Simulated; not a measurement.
# AlHS: results and run times by method

AlHS has 3 atoms, and is taken here with a charge of +1 and with spin multiplicity 2. A run at the CCSD(T)/def2-QZVPP level (170 basis functions) needed 34 s, on 4 threads of an Arm Neoverse N1.

Neighbour distances: Al–S 2.18 Å, S–H 1.35 Å. Single points, computed with an electronic-structure code.

| Method | Basis | Energy (hartree) | Correlation energy (hartree) | Wall time | Hardware | Notes |
| --- | --- | --- | --- | --- | --- | --- |
| PBE | 6-31G (28 functions) | −640.54349 | – | 0.88 s | 1 thread, AMD EPYC 7R13 (Zen 3) | unrestricted |
| r²SCAN | 6-31G (28 functions) | −640.79461 | – | 2.2 s | 1 thread, AMD EPYC 7R13 (Zen 3) | unrestricted |
| HF | 6-31G (28 functions) | −639.68784 | – | 0.25 s | 1 thread, AMD EPYC 7R13 (Zen 3) | unrestricted |
| B3LYP | 6-31G (28 functions) | −640.88730 | – | 0.70 s | 1 thread, AMD EPYC 7R13 (Zen 3) | unrestricted |
| PBE0 | 6-31G (28 functions) | −640.59445 | – | 0.73 s | 1 thread, AMD EPYC 7R13 (Zen 3) | unrestricted |
| ωB97M-V | 6-31G (28 functions) | −640.81092 | – | 2.9 s | 1 thread, AMD EPYC 7R13 (Zen 3) | unrestricted |
| B2PLYP | 6-31G (28 functions) | −640.56083 | – | 1.1 s | 1 thread, AMD EPYC 7R13 (Zen 3) | 10 frozen orbitals; unrestricted |
| RPA@PBE | 6-31G (28 functions) | −639.82303 | −0.15206 | 1.3 s | 1 thread, AMD EPYC 7R13 (Zen 3) | 10 frozen orbitals; unrestricted |
| CCSD(T) | 6-31G (28 functions) | −639.77865 | −0.09081 | 1.2 s | 1 thread, AMD EPYC 7R13 (Zen 3) | 10 frozen orbitals; unrestricted |
| CCSD(T) | def2-QZVPP (170 functions) | −640.06921 | −0.25660 | 34 s | 4 threads, Arm Neoverse N1 | 10 frozen orbitals; unrestricted |
| CCSDT(Q) | 6-31G (28 functions) | −639.77950 | −0.09166 | 3.4 s | 1 thread, AMD EPYC 7R13 (Zen 3) | 10 frozen orbitals; unrestricted |
| CCSDTQ | 6-31G (28 functions) | −639.77944 | −0.09160 | 11 s | 1 × NVIDIA H100 + 2 threads, AMD EPYC 7R13 (Zen 3) | 10 frozen orbitals; unrestricted |
| full CI | 6-31G (28 functions) | −639.77941 | – | 11 s | 1 × NVIDIA H100 + 2 threads, AMD EPYC 7R13 (Zen 3) | 10 frozen orbitals; restricted open-shell |

No ratio to PBE/6-31G is drawn for the higher levels, because of different hardware or settings or searches for a lower state. CCSDTQ/6-31G lies 0.79 millihartree below CCSD(T)/6-31G.

The CCSD(T)/def2-QZVPP run was launched with `dft run in.yaml --threads 4 --pin off --events-out ev --progress --plain --max-ram 9574MiB`.

Times are wall-clock times, each measured once on a shared host, where other jobs can slow it. Other jobs may have used the GPU too. The times of the program are those of a development build of December 2026. Unless noted, its times include a search for a lower state from other starts. The results hold for the settings shown, and need not be converged.
